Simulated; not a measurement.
# How long does r²SCAN take for CuInO?

The system is a crystal of composition CuInO. A run at the r²SCAN level (3 atoms, 12×12×12 k mesh) needed 70 s, on 1 thread of an Intel Xeon at 2.5 GHz (Skylake/Cascade Lake). Every run below took under five minutes.

Cell: 3 atoms, space group R3m, edges of 5.358 Å, angles of 35.8°, 15.70 Å³ per atom. Single points with forces and stress, run with an electronic-structure code. Settings: a 12×12×12 k mesh; no spin polarisation. Each run used 1 thread of an Intel Xeon at 2.5 GHz (Skylake/Cascade Lake).

| Method | Basis | Gap (eV) | Pressure (GPa) | Largest force (eV/Å) | Wall time | Notes |
| --- | --- | --- | --- | --- | --- | --- |
| PBE | PAW, 420 eV | none | 0.0 | 0.000 | 2.6 min | also bands on a path, DOS, Bader charges, populations and fields on a grid |
| r²SCAN | PAW, 500 eV | none | −4.1 | 0.148 | 70 s |  |

No cost ratio is given, since the runs differ in settings.

The r²SCAN run was launched with `dft run input.yaml --threads 1 --pin off --max-ram 2560MiB --backend cpu --events-out ev --progress --plain --runs-dir out`.

Times are wall-clock times, each measured once on a host shared with other jobs, which makes it rough. The program was a development build of December 2026, and later builds may differ in speed. The results hold for the settings shown, and need not be converged.
